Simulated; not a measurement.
# Timings for CH6AlNO2Si: BLYP, CCSD(T) and more

CH6AlNO2Si (SMILES N[SiH]1C[O][Al]1[OH]) has 12 atoms, and is taken here as neutral and with spin multiplicity 1. A run at the CCSD(T)/def2-TZVPP level (292 basis functions) took 7.4 min, on 4 threads of an Arm Neoverse V1. Every run below took under ten minutes.

Neighbour distances include: Al–Si 2.41 Å, Si–N 1.71 Å, Al–O 1.69 to 1.72 Å, Si–C 1.93 Å. Single points, computed with an electronic-structure code. Each one ran with 4 threads of an Arm Neoverse V1.

| Method | Basis | Energy (hartree) | Correlation energy (hartree) | HOMO–LUMO gap (eV) | Dipole (D) | Wall time | Notes |
| --- | --- | --- | --- | --- | --- | --- | --- |
| BLYP-D4 | def2-TZVPP (292 functions) | −779.03493 | – | 3.74 | – | 3.2 s |  |
| revPBE-D4 | def2-TZVPP (292 functions) | −778.90541 | – | 3.73 | – | 3.2 s |  |
| B97M-V | def2-TZVPP (292 functions) | −778.88452 | – | 4.02 | – | 16 s |  |
| r²SCAN-D4 | def2-TZVPP (292 functions) | −778.89740 | – | 4.11 | 3.27 | 8.0 s | also forces |
| HSE06-D4 | def2-TZVPP (292 functions) | −778.54936 | – | 4.83 | – | 7.5 s |  |
| PBE0-D4 | def2-TZVPP (292 functions) | −778.57421 | – | 5.59 | – | 7.0 s |  |
| r²SCANh-D4 | def2-TZVPP (292 functions) | −778.87909 | – | 4.80 | – | 11 s |  |
| B2PLYP | def2-TZVPP (292 functions) | −778.66410 | – | – | – | 13 s | 14 frozen orbitals |
| MP2 | def2-QZVPP (548 functions) | −777.77578 | −1.12985 | – | – | 53 s | 14 frozen orbitals |
| RPA@PBE | def2-TZVPP (292 functions) | −778.22248 | −1.68143 | – | – | 13 s | 14 frozen orbitals |
| CCSD(T) | def2-TZVPP (292 functions) | −777.74406 | −1.12635 | – | – | 7.4 min | 14 frozen orbitals |

With matching settings and hardware, B2PLYP/def2-TZVPP took about 3.9 times as long as BLYP-D4/def2-TZVPP, RPA@PBE/def2-TZVPP about 3.9 times and CCSD(T)/def2-TZVPP about 140 times. No ratio to BLYP-D4/def2-TZVPP is drawn for r²SCAN-D4/def2-TZVPP or MP2/def2-QZVPP, since the runs differ in settings.

Each time is the wall time of a single run on a shared host, where other jobs can slow it. The times of the program are those of a development build of December 2026. Unless noted, its times include a search for a lower state from other starts. The results hold for the settings shown, and need not be converged.
